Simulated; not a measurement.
# C8H12Ge: results and run times by method

C8H12Ge has 21 atoms, and is taken here with a charge of −1 and with spin multiplicity 2. A run at the B2PLYP/aug-cc-pVDZ level (328 basis functions) finished in 21 s, on one NVIDIA H100 GPU and 4 threads of an AMD EPYC 7R13 (Zen 3). Every run below took under a minute.

Neighbour distances: Ge–C 1.94 to 1.95 Å, C–C 1.33 Å, C–H 1.09 Å. Single points, computed with an electronic-structure code. Settings: unrestricted. Hardware for each run: one NVIDIA H100 GPU and 4 threads of an AMD EPYC 7R13 (Zen 3).

| Method | Basis | Energy (hartree) | Wall time | Notes |
| --- | --- | --- | --- | --- |
| SVWN5 | ANO-RCC-VTZP (451 functions) | −2404.82226 | 31 s |  |
| B2PLYP | aug-cc-pVDZ (328 functions) | −2388.20252 | 21 s | 17 frozen orbitals; also forces |

No cost ratio is given, since the runs differ in settings.

The B2PLYP/aug-cc-pVDZ run was launched with `dft run in.yaml --threads 4 --pin off --events-out ev --progress --plain --max-ram 63488MiB --backend cuda --devices 0, --max-vram 37GiB`.

Times are wall-clock times, each measured once on a host shared with other jobs, which makes it rough. Other jobs may have used the GPU too. The program was a development build of December 2026, and later builds may differ in speed. Unless noted, its times include a search for a lower state from other starts. Results belong to these settings; their convergence is not shown here.
